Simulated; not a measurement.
# What r²SCAN and PBE0 cost for C2H2B

C2H2B (SMILES BC#[C-]) has 5 atoms, and is taken here with a charge of −1 and with spin multiplicity 3, which need not be its ground state. A run at the PBE0/def2-TZVPD level (129 basis functions) took 5.4 s, on 2 threads of an Arm Neoverse V2. Every run below took under ten seconds.

Neighbour distances: C–C 1.26 Å, B–C 1.47 Å, B–H 1.21 Å. Single point, computed with an electronic-structure code. Settings: def2-TZVPD (129 functions); unrestricted. PBE0 took 5.4 s on 2 threads of an Arm Neoverse V2. Result: energy −101.98895 hartree.

Another geometry was used too. Neighbour distances: C–C 1.26 Å, B–C 1.47 Å, B–H 1.22 Å. Single point, run with an electronic-structure code. Settings: def2-SVPD (76 functions); unrestricted; no search from other starts. r²SCAN-D4 took 2.5 s on 2 threads of an Arm Neoverse V2. Result: energy −101.95107 hartree.

The PBE0/def2-TZVPD run was launched with `dft run input.yaml --threads 2 --pin off --max-ram 4350MiB --events-out events.jsonl --progress --plain --runs-dir runs`.

Times are wall-clock times, each measured once on a shared host, where other jobs can slow it. The times of the program are those of a development build of December 2026. Unless noted, its times include a search for a lower state from other starts. The results hold for the settings shown, and need not be converged.
